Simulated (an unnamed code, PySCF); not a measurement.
# C6H10Si: results and run times by method

C6H10Si (SMILES C=CC[SiH2]C#CC) has 17 atoms, and is taken here as neutral and with spin multiplicity 1.

Neighbour distances: Si–C 1.84 to 1.91 Å, C–C 1.21 to 1.49 Å, Si–H 1.47 Å, C–H 1.08 to 1.09 Å. Single points, computed with the unnamed code. Hardware for each run: 4 threads of an Arm Neoverse V2.

| Method | Basis | Energy (hartree) | Wall time | Notes |
| --- | --- | --- | --- | --- |
| r²SCAN-D4 | def2-SVP (152 functions) | −523.63825 | 1.6 s | no search from other starts |
| HF | STO-3G (49 functions) | −515.77485 | 0.16 s |  |

No cost ratio is given, since the runs differ in settings.

Another geometry was used too. Neighbour distances: Si–C 1.84 to 1.92 Å, C–C 1.21 to 1.48 Å, Si–H 1.47 Å, C–H 1.08 to 1.09 Å. NMR calculation with field gradients and fields on a grid, run with PySCF 2.14.0 (with in-house routines). Settings: pcSseg-1 (176 functions); density fitting; PBE0. Result: mean C shielding 104.9 ppm, mean H shielding 28.15 ppm, HOMO–LUMO gap 7.19 eV.

The r²SCAN-D4/def2-SVP run was launched with `dft run input.yaml --threads 4 --pin off --max-ram 7830MiB --events-out events.jsonl --progress --plain --runs-dir runs`.

Each time is the wall time of a single run on a shared host, where other jobs can slow it. The times of the unnamed code are those of a development build of December 2026. Unless noted, its times include a search for a lower state from other starts. Results belong to these settings; their convergence is not shown here.
